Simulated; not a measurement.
# Timings for CH6BNOSi: revPBE and r²SCANh

CH6BNOSi (SMILES B[Si]1(O)CN1) has 11 atoms, and is taken here as neutral and with spin multiplicity 3, which need not be its ground state. A run at the r²SCANh-D3(BJ)-ATM/6-31++G** level (130 basis functions) took 11 s, on 4 threads of an Arm Neoverse V2.

Neighbour distances include: Si–O 1.65 Å, Si–N 1.72 Å, Si–C 1.85 Å, B–Si 1.98 Å. Single point with forces, run with an electronic-structure code. Settings: def2-TZVPD (248 functions); unrestricted. revPBE took 55 s on 4 threads of an Arm Neoverse V2. Result: energy −485.89537 hartree, dipole 6.41 D.

Another geometry was used too. Neighbour distances include: Si–O 1.84 Å, Si–N 1.92 Å, Si–C 2.07 Å, B–Si 2.22 Å. The geometry need not be a minimum. Single point with forces, computed with an electronic-structure code. Settings: 6-31++G** (130 functions); restricted open-shell. r²SCANh-D3(BJ)-ATM took 11 s on 4 threads of an Arm Neoverse V2. Result: energy −485.66284 hartree, dipole 7.26 D.

The r²SCANh-D3(BJ)-ATM/6-31++G** run was launched with `dft run in.yaml --threads 4 --pin off --events-out ev --progress --plain --max-ram 10444MiB`.

Each time is the wall time of a single run on a shared host, where other jobs can slow it. The program was a development build of December 2026, and later builds may differ in speed. Unless noted, its times include a search for a lower state from other starts. The results hold for the settings shown, and need not be converged.
